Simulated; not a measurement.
# Timings for CH2AlCl2: r²SCANh and PBE0

CH2AlCl2 has 6 atoms, and is taken here with a charge of −1 and with spin multiplicity 1. A geometry optimisation at the PBE0-D4/def2-TZVPD level (190 basis functions) took 65 s, on 2 threads of an Arm Neoverse V1.

Neighbour distances at the start include: Al–Cl 2.12 to 2.66 Å, C–Cl 1.87 Å, Al–C 1.92 Å, Al–H 1.60 Å. Geometry optimisations, computed with an electronic-structure code.

| Method | Basis | Energy (hartree) | Wall time | Hardware |
| --- | --- | --- | --- | --- |
| PBE0-D4 | def2-TZVPD (190 functions) | −1201.80848 | 65 s | 2 threads, Arm Neoverse V1 |
| r²SCANh-D4 | def2-SVP (78 functions) | −1201.70102 | 17 s | 2 threads, Intel Xeon Platinum 8375C (Ice Lake) |

No cost ratio is given, since the runs differ in hardware and settings.

The PBE0-D4/def2-TZVPD run was launched with `dft run in.yaml --threads 2 --pin off --events-out ev --progress --plain --max-ram 4352MiB`.

Each time is the wall time of a single run on a host shared with other jobs, which makes it rough. The times of the program are those of a development build of December 2026. Unless noted, its times include a search for a lower state from other starts. Results belong to these settings; their convergence is not shown here.
